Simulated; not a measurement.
# GaAl3Sb4: results and run times by method

The system is a periodic cell of composition GaAl3Sb4. A run at the HSE06 level (64 atoms, 1×1×1 shifted k mesh) finished in 85 s, on one NVIDIA H100 GPU and 4 threads of an AMD EPYC 7R13 (Zen 3).

Cell: 64 atoms, space group P1, edges of 12.290 Å, angles of 90°, 29.01 Å³ per atom. Single point with forces, populations and analysis of states, run with an electronic-structure code. Settings: plane waves to 420 eV with PAW; a 1×1×1 shifted k mesh; no spin polarisation; symmetry off. HSE06 took 85 s on one NVIDIA H100 GPU and 4 threads of an AMD EPYC 7R13 (Zen 3). Result: gap 2.03 eV, largest force 0.063 eV/Å.

Starting cell: 64 atoms, space group P1, edges of 12.293 Å, angles of 90°, 29.02 Å³ per atom. Relaxation of the atoms and part of the cell, run with an electronic-structure code. Further output: populations and fields on a grid. Settings: plane waves to 420 eV with PAW; a 1×1×1 shifted k mesh; no spin polarisation; symmetry off. PBEsol took 15 s on one NVIDIA H100 GPU and 4 threads of an AMD EPYC 7R13 (Zen 3). Result: relaxed volume 29.01 Å³/atom, gap 1.29 eV.

The HSE06 run was launched with `dft run in.yaml --threads 4 --pin off --max-ram 61750MiB --runs-dir r --events-out ev --progress --plain --backend cuda --devices 0, --max-vram 37GiB`.

Each time is the wall time of a single run on a shared host, where other jobs can slow it. Other jobs may have used the GPU too. The times of the program are those of a development build of December 2026. Gaps are read on the k mesh, which can miss the band edges. Results belong to these settings; their convergence is not shown here.
